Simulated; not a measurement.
Nb5 at 6 levels of theory: results, times and hardware

Nb5 has 5 atoms, and is taken here with a charge of +1 and with spin multiplicity 3, which need not be its ground state. A run at the MP2/def2-TZVP level (200 basis functions) finished in 24 s, on 4 threads of an Arm Neoverse V1, building on an earlier run. Every run below took under five minutes.

Neighbour distances: Nb–Nb 2.12 to 2.75 Å. Single points, run with an electronic-structure code. Settings: unrestricted; no search from other starts. Hardware for each run: 4 threads of an Arm Neoverse V1.

Method     Basis                      Energy (hartree)  Correlation energy (hartree)  Wall time  Notes
PBE-D4     def2-TZVP (200 functions)  −284.67277        –                             12 s       core potential; started from an earlier run
revPBE-D4  def2-TZVP (200 functions)  −284.80994        –                             13 s       core potential; started from an earlier run
r²SCAN-D4  def2-TZVP (200 functions)  −284.63524        –                             69 s       core potential; started from an earlier run
HF         STO-3G (135 functions)     −18579.77172      –                             52 s
PBE0-D4    def2-TZVP (200 functions)  −284.40966        –                             40 s       core potential; started from an earlier run
MP2        def2-TZVP (200 functions)  −283.11446        −1.80959                      24 s       no frozen orbitals; core potential; started from an earlier run

No ratio to PBE-D4/def2-TZVP is drawn for r²SCAN-D4/def2-TZVP, PBE0-D4/def2-TZVP or MP2/def2-TZVP, because of a start from an earlier run. ⟨S²⟩ of the unrestricted determinant reaches 7.59, against 2.00 for a pure spin state.

The MP2/def2-TZVP run was launched with:
    dft run in.yaml --threads 4 --pin off --events-out ev --progress --plain --max-ram 4787MiB

Times are wall-clock times, each measured once on a host shared with other jobs, which makes it rough. The times of the program are those of a development build of December 2026. Results belong to these settings; their convergence is not shown here.
